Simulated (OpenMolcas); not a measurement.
The cost of calculations on AgI

AgI has 2 atoms, and is taken here with a charge of −1 and with spin multiplicity 2. A run at the X3LYP/def2-TZVP level (90 basis functions) needed 8.4 s in OpenMolcas, on 1 thread of an Arm Neoverse V1. Every run below took under a minute.

Neighbour distances: Ag–I 2.54 Å. Single points, run with OpenMolcas 26.06. Settings: def2-TZVP (90 functions); unrestricted; core potential. Hardware for each run: 1 thread of an Arm Neoverse V1.

Method  Energy (hartree)  Wall time
OPBE    −445.50107        15 s
X3LYP   −444.82024        8.4 s

No ratio is drawn from the two times, since the runs differ in settings. The highest filled level lies above zero in at least one run, where the extra charge is then held only by the finite basis.

The X3LYP run was launched with:
    pymolcas job.input > job.log

Times are wall-clock times, each measured once on a host shared with other jobs, which makes it rough. The results hold for the settings shown, and need not be converged.
